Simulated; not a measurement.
# What r²SCAN and PBE0 cost for BSi2H4F

BSi2H4F (SMILES F[SiH]=[BH-][SiH2+]) has 8 atoms, and is taken here as neutral and with spin multiplicity 3, which need not be its ground state. A run at the PBE0/def2-TZVPD level (199 basis functions) finished in 5.7 s, on 2 threads of an Arm Neoverse V2. Every run below took under ten seconds.

Neighbour distances: Si–F 1.62 Å, B–Si 1.87 Å, Si–H 1.49 Å, B–H 1.20 Å. Single point, computed with an electronic-structure code. Settings: def2-TZVPD (199 functions); unrestricted. PBE0 took 5.7 s on 2 threads of an Arm Neoverse V2. Result: energy −705.69947 hartree.

Another geometry was used too. Neighbour distances: Si–F 1.64 Å, B–Si 1.86 to 1.87 Å, Si–H 1.47 to 1.48 Å, B–H 1.18 Å. Single point, run with an electronic-structure code. Settings: def2-SVP (84 functions); unrestricted; no search from other starts. r²SCAN-D4 took 1.9 s on 2 threads of an Arm Neoverse V2. Result: energy −705.60961 hartree.

The PBE0/def2-TZVPD run was launched with `dft run input.yaml --threads 2 --pin off --max-ram 4350MiB --events-out events.jsonl --progress --plain --runs-dir runs`.

Each time is the wall time of a single run on a host shared with other jobs, which makes it rough. The times of the program are those of a development build of December 2026. Unless noted, its times include a search for a lower state from other starts. The results hold for the settings shown, and need not be converged.
